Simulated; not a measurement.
# C3H3F3O: results and run times by method

C3H3F3O (SMILES FCOC=C(F)F) has 10 atoms, and is taken here as neutral and with spin multiplicity 1. A run at the r²SCAN-D4/def2-SVP level (113 basis functions) took 1.9 s, on 2 threads of an Arm Neoverse V2.

Neighbour distances: C–F 1.32 to 1.37 Å, C–O 1.37 Å, C–C 1.32 Å, C–H 1.08 to 1.10 Å. Single points, computed with an electronic-structure code. Each run used 2 threads of an Arm Neoverse V2.

| Method | Basis | Energy (hartree) | Wall time | Notes |
| --- | --- | --- | --- | --- |
| r²SCAN-D4 | def2-SVP (113 functions) | −490.21330 | 1.9 s | no search from other starts |
| HF | STO-3G (38 functions) | −481.86262 | 0.16 s |  |

No ratio is drawn from the two times, since the runs differ in settings.

The r²SCAN-D4/def2-SVP run was launched with `dft run input.yaml --threads 2 --pin off --max-ram 4350MiB --events-out events.jsonl --progress --plain --runs-dir runs`.

Times are wall-clock times, each measured once on a host shared with other jobs, which makes it rough. The program was a development build of December 2026, and later builds may differ in speed. Unless noted, its times include a search for a lower state from other starts. Results belong to these settings; their convergence is not shown here.
